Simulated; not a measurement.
How long does PBE0 take for In4Sb5H16?

In4Sb5H16 has 25 atoms, and is taken here with a charge of +1 and with spin multiplicity 3, which need not be its ground state. A run at the PBE0-D4/def2-TZVP level (546 basis functions) finished in 22 s, on one NVIDIA H100 GPU and 2 threads of an AMD EPYC 7R13 (Zen 3). Every run below took under a minute.

Neighbour distances: In–Sb 2.85 to 2.94 Å, Sb–H 1.70 Å, In–H 1.71 to 1.72 Å. Single points, computed with an electronic-structure code. Settings: def2-TZVP (546 functions); unrestricted; no search from other starts; density fitting; core potential. Hardware for each run: one NVIDIA H100 GPU and 2 threads of an AMD EPYC 7R13 (Zen 3).

Method   Energy (hartree)  Wall time  Notes
PBE-D4   −1971.12226       26 s       started from an earlier run
PBE0-D4  −1971.18134       22 s

No ratio is drawn from the two times, since the runs differ in settings.

The PBE0-D4 run was launched with:
    dft run in.yaml --threads 2 --pin off --events-out ev --progress --plain --max-ram 32768MiB --backend cuda --devices 0, --max-vram 18GiB

Times are wall-clock times, each measured once on a host shared with other jobs, which makes it rough. Other jobs may have used the GPU too. The program was a development build of December 2026, and later builds may differ in speed. The results hold for the settings shown, and need not be converged.
